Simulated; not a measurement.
# How long does r²SCAN take for Os2O?

The system is a crystal of composition Os2O. A run at the r²SCAN level (3 atoms, 12×12×6 k mesh) finished in 5.8 s, on 1 thread of an AMD EPYC 7R43 (Zen 3). Every run below took under a minute.

Starting cell: 3 atoms, space group P6/mmm, edges of 2.775, 2.775 and 6.180 Å, angles of 90°, 90° and 120°, 13.74 Å³ per atom. Relaxation of cell and atoms, run with an electronic-structure code. Settings: plane waves to 420 eV with PAW; a 12×12×6 k mesh; no spin polarisation. PBE took 15 s on 1 thread of an AMD EPYC 7R43 (Zen 3). Result: relaxed volume 13.70 Å³/atom, no gap.

Another cell: 3 atoms, space group P6/mmm, edges of 2.764, 2.764 and 6.213 Å, angles of 90°, 90° and 120°, 13.70 Å³ per atom. Single point with forces and stress, computed with an electronic-structure code. Settings: plane waves to 500 eV with PAW; a 12×12×6 k mesh; no spin polarisation. r²SCAN took 5.8 s on 1 thread of an AMD EPYC 7R43 (Zen 3). Result: no gap, pressure −5.9 GPa, largest force 0.187 eV/Å.

The r²SCAN run was launched with `dft run input.yaml --threads 1 --pin off --max-ram 2560MiB --backend cpu --events-out ev --progress --plain --runs-dir out`.

Times are wall-clock times, each measured once on a shared host, where other jobs can slow it. The times of the program are those of a development build of December 2026. The results hold for the settings shown, and need not be converged.
